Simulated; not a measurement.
# The cost of calculations on GaAlPH

GaAlPH has 4 atoms, and is taken here as neutral and with spin multiplicity 5, which need not be its ground state. A run at the CCSDT(Q)/cc-pVDZ level (68 basis functions) finished in 2.1 min, on 1 thread of an Arm Neoverse V1.

Neighbour distances: Ga–P 2.17 Å, Ga–Al 2.47 Å, P–H 1.43 Å. Single points, run with an electronic-structure code. Settings: cc-pVDZ (68 functions). Hardware for each run: 1 thread of an Arm Neoverse V1.

| Method | Energy (hartree) | Correlation energy (hartree) | Dipole (D) | Wall time | Notes |
| --- | --- | --- | --- | --- | --- |
| PBE | −2508.50488 | – | – | 4.2 s | unrestricted |
| r²SCAN | −2509.02713 | – | 0.81 | 10 s | unrestricted; also forces |
| HF | −2506.37762 | – | – | 6.0 s | unrestricted |
| B3LYP | −2509.16844 | – | – | 4.9 s | unrestricted |
| BHLYP | −2509.05498 | – | – | 7.0 s | unrestricted |
| r²SCAN0 | −2508.99392 | – | – | 13 s | unrestricted |
| B2PLYP | −2508.41099 | – | – | 8.5 s | 24 frozen orbitals; unrestricted |
| MP2 | −2506.57454 | −0.20296 | – | 11 s | 19 frozen orbitals; restricted open-shell; no search from other starts; also forces |
| RPA@PBE | −2506.70609 | −0.36845 | – | 6.0 s | 24 frozen orbitals; unrestricted |
| CCSD(T) | −2506.60199 | −0.22436 | – | 25 s | 24 frozen orbitals; unrestricted; also forces |
| CCSDT(Q) | −2506.60504 | −0.22742 | – | 2.1 min | 24 frozen orbitals; unrestricted |

No ratio to PBE is drawn for the higher levels, because of different settings or searches for a lower state. CCSDT(Q) lies 3.05 millihartree below CCSD(T).

The CCSDT(Q) run was launched with `dft run in.yaml --threads 1 --pin off --events-out ev --progress --plain --max-ram 2393MiB`.

Each time is the wall time of a single run on a shared host, where other jobs can slow it. The times of the program are those of a development build of December 2026. Unless noted, its times include a search for a lower state from other starts. The results hold for the settings shown, and need not be converged.
